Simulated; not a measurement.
# C4HClF3NO: results and run times by method

C4HClF3NO (SMILES FC(F)(F)c1coc(Cl)n1) has 11 atoms, and is taken here as neutral and with spin multiplicity 1. A run at the CCSD(T)/def2-SVP level (149 basis functions) needed 2.7 min, on 2 threads of an Intel Xeon at 2.5 GHz (Skylake/Cascade Lake). Every run below took under five minutes.

Neighbour distances include: C–Cl 1.69 Å, C–F 1.33 to 1.34 Å, C–O 1.34 to 1.35 Å, C–N 1.29 to 1.38 Å. Single points, run with an electronic-structure code. Each run used 2 threads of an Intel Xeon at 2.5 GHz (Skylake/Cascade Lake).
- MP2 (def2-TZVPP, 335 functions; 14 frozen orbitals): 43 s; energy −1041.38179 hartree, correlation energy −1.96588 hartree
- CCSD(T) (def2-SVP, 149 functions; 14 frozen orbitals): 2.7 min; energy −1040.16214 hartree, correlation energy −1.60646 hartree

No ratio is drawn from the two times, since the runs differ in settings.

Another geometry was used too. Neighbour distances include: C–Cl 1.67 Å, C–F 1.34 Å, C–O 1.34 to 1.35 Å, C–N 1.29 to 1.37 Å. Single point, run with an electronic-structure code. Settings: def2-SVP (149 functions); no search from other starts. r²SCAN-D4 took 6.0 s on 2 threads of an Intel Xeon at 2.5 GHz (Skylake/Cascade Lake). Result: energy −1041.83379 hartree, HOMO–LUMO gap 5.17 eV.

The CCSD(T)/def2-SVP run was launched with `dft run input.yaml --threads 2 --pin off --max-ram 5220MiB --events-out events.jsonl --progress --plain --runs-dir runs`.

Each time is the wall time of a single run on a host shared with other jobs, which makes it rough. The times of the program are those of a development build of December 2026. Unless noted, its times include a search for a lower state from other starts. Results belong to these settings; their convergence is not shown here.
